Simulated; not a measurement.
# Timings for C2H8AlNSi: PBE and B3LYP

C2H8AlNSi (SMILES [AlH2][CH2]N=C[SiH3]) has 13 atoms, and is taken here as neutral and with spin multiplicity 1. A geometry optimisation at the B3LYP-D4/STO-3G level (41 basis functions) needed 2.4 min, on 1 thread of an Arm Neoverse V2. Every run below took under five minutes.

Neighbour distances at the start include: Si–C 1.84 Å, Al–C 2.00 Å, C–N 1.38 to 1.46 Å, Si–H 1.47 to 1.50 Å. Geometry optimisations, run with an electronic-structure code.

| Method | Basis | Energy (hartree) | Dipole (D) | Wall time | Hardware | Notes |
| --- | --- | --- | --- | --- | --- | --- |
| PBE-D4 | def2-SVP (118 functions) | −666.92400 | 2.00 | 30 s | 4 threads, Arm Neoverse V1 |  |
| B3LYP-D4 | STO-3G (41 functions) | −659.76270 | 2.34 | 2.4 min | 1 thread, Arm Neoverse V2 | unrestricted |

No ratio is drawn from the two times, since the runs differ in hardware and settings.

The B3LYP-D4/STO-3G run was launched with `dft run input.yaml --threads 1 --pin off --max-ram 2048MiB --backend cpu --events-out ev --progress --plain --runs-dir out`.

Times are wall-clock times, each measured once on a shared host, where other jobs can slow it. The program was a development build of December 2026, and later builds may differ in speed. Unless noted, its times include a search for a lower state from other starts. The results hold for the settings shown, and need not be converged.
